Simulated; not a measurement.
# C2H5AlLi: results and run times by method

C2H5AlLi (SMILES C[CH]1[Li][AlH]1) has 9 atoms, and is taken here as neutral and with spin multiplicity 2. A run at the r²SCAN-D4/def2-SVP level (80 basis functions) took 2.6 s, on 2 threads of an Intel Xeon at 2.7 GHz. Every run below took under ten seconds.

Neighbour distances include: Al–C 1.97 Å, Li–Al 2.59 Å, C–C 1.54 Å, Li–C 2.07 Å. Single points, run with an electronic-structure code. Settings: unrestricted. Hardware for each run: 2 threads of an Intel Xeon at 2.7 GHz.
- r²SCAN-D4 (def2-SVP, 80 functions; no search from other starts): 2.6 s; energy −328.85465 hartree
- HF (STO-3G, 29 functions): 0.37 s; energy −323.97383 hartree

No ratio is drawn from the two times, since the runs differ in settings.

The r²SCAN-D4/def2-SVP run was launched with `dft run input.yaml --threads 2 --pin off --max-ram 4350MiB --events-out events.jsonl --progress --plain --runs-dir runs`.

Times are wall-clock times, each measured once on a shared host, where other jobs can slow it. The times of the program are those of a development build of December 2026. Unless noted, its times include a search for a lower state from other starts. Results belong to these settings; their convergence is not shown here.
